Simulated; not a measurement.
# C2H8AlNO at 11 levels of theory: results, times and hardware

C2H8AlNO (SMILES C[N](C)[AlH][OH]) has 13 atoms, and is taken here as neutral and with spin multiplicity 1. A run at the CCSD(T)/def2-TZVPP level (278 basis functions) took 4.2 min, on 4 threads of an Arm Neoverse V1. Every run below took under five minutes.

Neighbour distances include: Al–O 1.70 Å, Al–N 1.77 Å, C–N 1.44 Å, Al–H 1.57 Å. Single points, computed with an electronic-structure code. Each one ran with 4 threads of an Arm Neoverse V1.

| Method | Basis | Energy (hartree) | Correlation energy (hartree) | HOMO–LUMO gap (eV) | Dipole (D) | Wall time | Notes |
| --- | --- | --- | --- | --- | --- | --- | --- |
| LDA | def2-TZVPP (278 functions) | −450.79049 | – | 4.37 | – | 1.6 s |  |
| BLYP-D4 | def2-TZVPP (278 functions) | −453.54482 | – | 4.44 | – | 2.6 s |  |
| B97M-V | def2-TZVPP (278 functions) | −453.51447 | – | 4.91 | – | 12 s |  |
| r²SCAN-D4 | def2-TZVPP (278 functions) | −453.45750 | – | 5.04 | 2.05 | 6.5 s | also forces |
| HSE06-D4 | def2-TZVPP (278 functions) | −453.22925 | – | 5.70 | – | 4.0 s |  |
| PBE0-D4 | def2-TZVPP (278 functions) | −453.24733 | – | 6.46 | – | 3.7 s |  |
| r²SCAN0-D4 | def2-TZVPP (278 functions) | −453.42823 | – | 6.85 | – | 6.5 s |  |
| PBE-QIDH | def2-TZVPP (278 functions) | −453.12752 | – | – | – | 7.5 s | 9 frozen orbitals |
| MP2 | def2-QZVPP (538 functions) | −452.76368 | −0.95137 | – | – | 31 s | 9 frozen orbitals |
| RPA@PBE | def2-TZVPP (278 functions) | −453.19556 | −1.45751 | – | – | 9.0 s | 9 frozen orbitals |
| CCSD(T) | def2-TZVPP (278 functions) | −452.75721 | −0.96286 | – | – | 4.2 min | 9 frozen orbitals |

On like hardware and at like settings, PBE-QIDH/def2-TZVPP took about 4.7 times as long as LDA/def2-TZVPP, RPA@PBE/def2-TZVPP about 5.6 times and CCSD(T)/def2-TZVPP about 160 times. No ratio to LDA/def2-TZVPP is drawn for r²SCAN-D4/def2-TZVPP or MP2/def2-QZVPP, since the runs differ in settings.

The CCSD(T)/def2-TZVPP run was launched with `dft run in.yaml --threads 4 --pin off --events-out ev --progress --plain --max-ram 10444MiB`.

Times are wall-clock times, each measured once on a host shared with other jobs, which makes it rough. The times of the program are those of a development build of December 2026. Unless noted, its times include a search for a lower state from other starts. Results belong to these settings; their convergence is not shown here.
